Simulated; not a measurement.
# InSi2H2SF at 2 levels of theory: results, times and hardware

InSi2H2SF has 7 atoms, and is taken here as neutral and with spin multiplicity 1. A run at the r²SCAN-D4/def2-SVP level (104 basis functions) took 1.3 s, on 2 threads of an Intel Xeon 6975P-C (Granite Rapids). Every run below took under ten seconds.

Neighbour distances include: In–S 2.65 Å, In–Si 3.05 Å, Si–S 2.15 Å, Si–Si 2.30 Å. Single points, run with an electronic-structure code. Each one ran with 2 threads of an Intel Xeon 6975P-C (Granite Rapids).

| Method | Basis | Energy (hartree) | HOMO–LUMO gap (eV) | Wall time | Notes |
| --- | --- | --- | --- | --- | --- |
| r²SCAN-D4 | def2-SVP (104 functions) | −1268.01419 | 2.66 | 1.3 s | no search from other starts; core potential |
| HF | STO-3G (61 functions) | −6746.44171 | – | 0.46 s |  |

No cost ratio is given, since the runs differ in settings.

The r²SCAN-D4/def2-SVP run was launched with `dft run input.yaml --threads 2 --pin off --max-ram 4350MiB --events-out events.jsonl --progress --plain --runs-dir runs`.

Times are wall-clock times, each measured once on a host shared with other jobs, which makes it rough. The times of the program are those of a development build of December 2026. Unless noted, its times include a search for a lower state from other starts. The results hold for the settings shown, and need not be converged.
